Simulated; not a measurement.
# How long does CCSD(T) take for C4H6ClF?

C4H6ClF (SMILES C=CC(C)(F)Cl) has 12 atoms, and is taken here as neutral and with spin multiplicity 1. A run at the CCSD(T)/def2-TZVPP level (281 basis functions) took 6.3 min, on 4 threads of an Arm Neoverse V1. Every run below took under ten minutes.

Neighbour distances: C–Cl 1.81 Å, C–F 1.36 Å, C–C 1.32 to 1.51 Å, C–H 1.08 to 1.09 Å. Single points, computed with an electronic-structure code. Each one ran with 4 threads of an Arm Neoverse V1.

| Method | Basis | Energy (hartree) | Correlation energy (hartree) | HOMO–LUMO gap (eV) | Dipole (D) | Wall time | Notes |
| --- | --- | --- | --- | --- | --- | --- | --- |
| PBE-D4 | def2-TZVPP (281 functions) | −715.69207 | – | 5.25 | 2.11 | 3.2 s | also forces |
| r²SCAN-D4 | def2-TZVPP (281 functions) | −716.01361 | – | 5.70 | 2.24 | 6.5 s | also forces |
| PBE0-D4 | def2-TZVPP (281 functions) | −715.74721 | – | 7.48 | – | 3.9 s |  |
| ωB97M-V | def2-TZVPP (281 functions) | −716.05565 | – | 11.86 | 2.21 | 15 s | also forces |
| ωB97X-V | def2-TZVPP (281 functions) | −716.03281 | – | 12.10 | – | 10 s |  |
| B2PLYP | def2-TZVPP (281 functions) | −715.84927 | – | – | – | 7.5 s | 10 frozen orbitals |
| MP2 | def2-QZVPP (535 functions) | −715.21015 | −1.18830 | – | – | 36 s | 10 frozen orbitals |
| CCSD(T) | def2-TZVPP (281 functions) | −715.19545 | −1.19747 | – | – | 6.3 min | 10 frozen orbitals |

At the same numerical settings on the same kind of machine, r²SCAN-D4/def2-TZVPP took about 2.1 times as long as PBE-D4/def2-TZVPP, and ωB97M-V/def2-TZVPP about 4.6 times. No ratio to PBE-D4/def2-TZVPP is drawn for the other higher levels, since the runs differ in settings.

The CCSD(T)/def2-TZVPP run was launched with `dft run in.yaml --threads 4 --pin off --events-out ev --progress --plain --max-ram 10444MiB`.

Each time is the wall time of a single run on a shared host, where other jobs can slow it. The program was a development build of December 2026, and later builds may differ in speed. Unless noted, its times include a search for a lower state from other starts. Results belong to these settings; their convergence is not shown here.
